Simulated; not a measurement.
The cost of calculations on C5H6MoN2O2

C5H6MoN2O2 has 16 atoms, and is taken here as neutral and with spin multiplicity 1. A run at the CCSD(T)/def2-SVP level (187 basis functions) took 5.2 min, on 4 threads of an Arm Neoverse V2, building on an earlier run. Every run below took under ten minutes.

Neighbour distances include: Mo–N 1.81 Å, Mo–C 2.35 to 2.39 Å, N–O 1.16 Å, C–C 1.42 to 1.43 Å. Single points, computed with an electronic-structure code. Settings: no search from other starts; core potential; started from an earlier run. Each run used 4 threads of an Arm Neoverse V2.

Method        Basis                      Energy (hartree)  Correlation energy (hartree)  HOMO–LUMO gap (eV)  Dipole (D)  Wall time  Notes
BLYP-D4       def2-TZVP (355 functions)  −522.39354        –                             1.71                –           7.0 s
PBE-D4        def2-TZVP (355 functions)  −522.04240        –                             1.72                –           7.0 s
r²SCAN-D4     def2-TZVP (355 functions)  −522.29878        –                             1.95                –           13 s
CAM-B3LYP-D4  def2-TZVP (355 functions)  −522.20314        –                             5.98                –           15 s
PBE0-D4       def2-TZVP (355 functions)  −521.96155        –                             3.67                3.65        18 s       also forces
MP2           def2-TZVP (355 functions)  −521.27721        −2.27791                      –                   –           46 s       9 frozen orbitals
RPA@PBE       def2-TZVP (355 functions)  −522.14097        −3.26948                      –                   –           25 s       9 frozen orbitals
CCSD(T)       def2-SVP (187 functions)   −520.37915        −1.93724                      –                   –           5.2 min    9 frozen orbitals

No ratio to PBE-D4/def2-TZVP is drawn for the higher levels, because of different settings or a start from an earlier run.

The CCSD(T)/def2-SVP run was launched with:
    dft run in.yaml --threads 4 --pin off --events-out ev --progress --plain --max-ram 4787MiB

Times are wall-clock times, each measured once on a shared host, where other jobs can slow it. The times of the program are those of a development build of December 2026. Results belong to these settings; their convergence is not shown here.
